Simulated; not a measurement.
# What PBE and HSE06 cost for PoTe2

The system is a crystal of composition PoTe2. A run at the HSE06 level (3 atoms, 4×4×2 k mesh) needed 58 s, on 2 threads of an Intel Xeon Platinum 8488C (Sapphire Rapids).

Cell: 3 atoms, space group P-3m1, edges of 4.358, 4.358 and 9.252 Å, angles of 90°, 90° and 120°, 50.73 Å³ per atom. Single points with forces, stress, populations and fields on a grid, run with an electronic-structure code. Settings: plane waves to 600 eV with PAW; no spin polarisation. Each run used 2 threads of an Intel Xeon Platinum 8488C (Sapphire Rapids).
- PBE (6×6×4 mesh; also bands on a path, DOS and Bader charges): 30 s; gap 0.88 eV, pressure 0.0 GPa, largest force 0.009 eV/Å
- r²SCAN (6×6×4 mesh): 9.1 s; gap 1.08 eV, pressure −0.5 GPa, largest force 0.094 eV/Å
- HSE06 (4×4×2 mesh): 58 s; gap 1.41 eV, pressure −1.3 GPa, largest force 0.249 eV/Å

No ratio to PBE is drawn for r²SCAN or HSE06, since the runs differ in settings. The gap is 0.20 eV wider with r²SCAN than with PBE.

The HSE06 run was launched with `dft run input.yaml --threads 2 --pin off --max-ram 3072MiB --backend cpu --events-out ev --progress --plain --runs-dir out`.

Each time is the wall time of a single run on a host shared with other jobs, which makes it rough. The times of the program are those of a development build of December 2026. Gaps are read on the k mesh, which can miss the band edges. Results belong to these settings; their convergence is not shown here.
